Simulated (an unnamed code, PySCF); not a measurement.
# C6H6P2 at 4 levels of theory: results, times and hardware

C6H6P2 (SMILES P=Pc1ccccc1) has 14 atoms, and is taken here as neutral and with spin multiplicity 1. A run at the CCSD(T)/def2-SVP level (150 basis functions) needed 27 s in the unnamed code, on 4 threads of an Arm Neoverse V2.

Neighbour distances include: P–P 2.03 Å, C–P 1.83 Å, C–C 1.39 to 1.41 Å, P–H 1.43 Å. Single points, computed with the unnamed code. Each run used 4 threads of an Arm Neoverse V2.

| Method | Basis | Energy (hartree) | Correlation energy (hartree) | Wall time | Notes |
| --- | --- | --- | --- | --- | --- |
| MP2 | def2-TZVPP (354 functions) | −913.48876 | −1.23595 | 14 s | 16 frozen orbitals |
| CCSD(T) | def2-SVP (150 functions) | −912.88347 | −1.11728 | 27 s | 16 frozen orbitals |

No ratio is drawn from the two times, since the runs differ in settings.

Another geometry was used too. Neighbour distances include: P–P 2.03 Å, C–P 1.83 Å, C–C 1.39 to 1.41 Å, P–H 1.44 Å. NMR calculation, run with PySCF 2.14.0 (with in-house routines). Settings: pcSseg-1 (180 functions); density fitting; continuum solvent, dichloromethane; PBE0. Result: mean C shielding 44.8 ppm, mean H shielding 22.95 ppm, HOMO–LUMO gap 4.14 eV.

Another geometry was used too. Neighbour distances include: P–P 2.03 Å, C–P 1.83 Å, C–C 1.38 to 1.39 Å, P–H 1.40 Å. Single point, computed with the unnamed code. Settings: def2-SVP (150 functions); no search from other starts. r²SCAN-D4 took 2.1 s on 4 threads of an Arm Neoverse V2. Result: energy −914.36670 hartree.

The CCSD(T)/def2-SVP run was launched with `dft run input.yaml --threads 4 --pin off --max-ram 7830MiB --events-out events.jsonl --progress --plain --runs-dir runs`.

Times are wall-clock times, each measured once on a shared host, where other jobs can slow it. The unnamed code was a development build of December 2026, and later builds may differ in speed. Unless noted, its times include a search for a lower state from other starts. Results belong to these settings; their convergence is not shown here.
